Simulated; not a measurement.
How long does CCSD(T) take for C2H10B3N3?

C2H10B3N3 (SMILES CB1NBNBN1C) has 18 atoms, and is taken here as neutral and with spin multiplicity 1. A run at the CCSD(T)/def2-SVP level (162 basis functions) needed 57 s, on 4 threads of an Arm Neoverse V1.

Neighbour distances include: C–N 1.46 Å, B–N 1.43 to 1.45 Å, B–C 1.58 Å, N–H 1.01 Å. Single points, computed with an electronic-structure code. Each one ran with 4 threads of an Arm Neoverse V1.

Method   Basis                       Energy (hartree)  Correlation energy (hartree)  Wall time  Notes
MP2      def2-TZVPP (388 functions)  −320.60227        −1.25687                      12 s       8 frozen orbitals
CCSD(T)  def2-SVP (162 functions)    −320.12910        −1.13335                      57 s       8 frozen orbitals

No ratio is drawn from the two times, since the runs differ in settings.

Another geometry was used too. Neighbour distances include: C–N 1.45 Å, B–N 1.41 to 1.43 Å, B–C 1.59 Å, N–H 1.01 Å. Single point, computed with an electronic-structure code. Settings: def2-SVP (162 functions); no search from other starts. r²SCAN-D4 took 2.5 s on 4 threads of an Arm Neoverse V1. Result: energy −320.86777 hartree.

The CCSD(T)/def2-SVP run was launched with:
    dft run input.yaml --threads 4 --pin off --max-ram 7830MiB --events-out events.jsonl --progress --plain --runs-dir runs

Each time is the wall time of a single run on a shared host, where other jobs can slow it. The program was a development build of December 2026, and later builds may differ in speed. Unless noted, its times include a search for a lower state from other starts. Results belong to these settings; their convergence is not shown here.
